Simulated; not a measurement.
# Timings for CH3AlOS2: LDA, CCSD(T) and more

CH3AlOS2 has 8 atoms, and is taken here as neutral and with spin multiplicity 1. A run at the CCSD(T)/def2-TZVPP level (230 basis functions) needed 2.2 min, on 2 threads of an Arm Neoverse V2.

Neighbour distances include: Al–S 2.15 to 2.16 Å, C–S 1.88 Å, Al–O 1.72 Å, Al–C 2.33 Å. Single points, computed with an electronic-structure code. Hardware for each run: 2 threads of an Arm Neoverse V2.

| Method | Basis | Energy (hartree) | Correlation energy (hartree) | HOMO–LUMO gap (eV) | Dipole (D) | Wall time | Notes |
| --- | --- | --- | --- | --- | --- | --- | --- |
| LDA | def2-TZVPP (230 functions) | −1149.46334 | – | 4.27 | – | 1.8 s |  |
| revPBE-D4 | def2-TZVPP (230 functions) | −1153.93211 | – | 4.46 | – | 3.1 s |  |
| B97M-V | def2-TZVPP (230 functions) | −1153.86382 | – | 5.01 | – | 16 s |  |
| r²SCAN-D4 | def2-TZVPP (230 functions) | −1154.01094 | – | 5.00 | 0.65 | 8.0 s | also forces |
| HSE06-D4 | def2-TZVPP (230 functions) | −1153.60908 | – | 5.65 | – | 5.5 s |  |
| PBE0-D4 | def2-TZVPP (230 functions) | −1153.63542 | – | 6.42 | – | 4.9 s |  |
| ωB97X-V | def2-TZVPP (230 functions) | −1153.94709 | – | 10.75 | – | 13 s |  |
| PBE-QIDH | def2-TZVPP (230 functions) | −1153.35368 | – | – | – | 8.0 s | 17 frozen orbitals |
| MP2 | def2-QZVPP (414 functions) | −1152.57272 | −0.88453 | – | – | 25 s | 17 frozen orbitals |
| RPA@PBE | def2-TZVPP (230 functions) | −1152.92100 | −1.33093 | – | – | 7.5 s | 17 frozen orbitals |
| CCSD(T) | def2-TZVPP (230 functions) | −1152.55124 | −0.89739 | – | – | 2.2 min | 17 frozen orbitals |

With matching settings and hardware, PBE-QIDH/def2-TZVPP took about 4.5 times as long as LDA/def2-TZVPP, RPA@PBE/def2-TZVPP about 4.2 times and CCSD(T)/def2-TZVPP about 75 times. No ratio to LDA/def2-TZVPP is drawn for r²SCAN-D4/def2-TZVPP or MP2/def2-QZVPP, since the runs differ in settings.

The CCSD(T)/def2-TZVPP run was launched with `dft run in.yaml --threads 2 --pin off --events-out ev --progress --plain --max-ram 4352MiB`.

Each time is the wall time of a single run on a host shared with other jobs, which makes it rough. The times of the program are those of a development build of December 2026. Unless noted, its times include a search for a lower state from other starts. The results hold for the settings shown, and need not be converged.
